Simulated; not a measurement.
# C3H5Na: results and run times by method

C3H5Na has 9 atoms, and is taken here as neutral and with spin multiplicity 1. A geometry optimisation at the B3LYP-D4/def2-SVP level (82 basis functions) took 33 s, on 1 thread of an Arm Neoverse V2.

Neighbour distances: Na–C 2.33 to 2.83 Å, C–C 1.34 to 1.43 Å, C–H 1.08 to 1.09 Å. Single points, run with an electronic-structure code. Hardware for each run: 2 threads of an Arm Neoverse V1.

| Method | Basis | Energy (hartree) | Wall time | Notes |
| --- | --- | --- | --- | --- |
| r²SCAN-D4 | def2-SVP (82 functions) | −279.31503 | 1.7 s | no search from other starts |
| HF | STO-3G (29 functions) | −274.87854 | 0.12 s |  |

No cost ratio is given, since the runs differ in settings.

Neighbour distances at the start: Na–C 2.33 to 2.84 Å, C–C 1.34 to 1.43 Å, C–H 1.08 to 1.09 Å. Geometry optimisation, run with an electronic-structure code. Settings: def2-SVP (82 functions); no search from other starts. B3LYP-D4 took 33 s on 1 thread of an Arm Neoverse V2. Result: energy −279.45559 hartree, dipole 5.80 D.

The B3LYP-D4/def2-SVP run was launched with `dft run input.yaml --threads 1 --pin off --max-ram 2048MiB --backend cpu --events-out ev --progress --plain --runs-dir out`.

Each time is the wall time of a single run on a shared host, where other jobs can slow it. The times of the program are those of a development build of December 2026. Unless noted, its times include a search for a lower state from other starts. The results hold for the settings shown, and need not be converged.
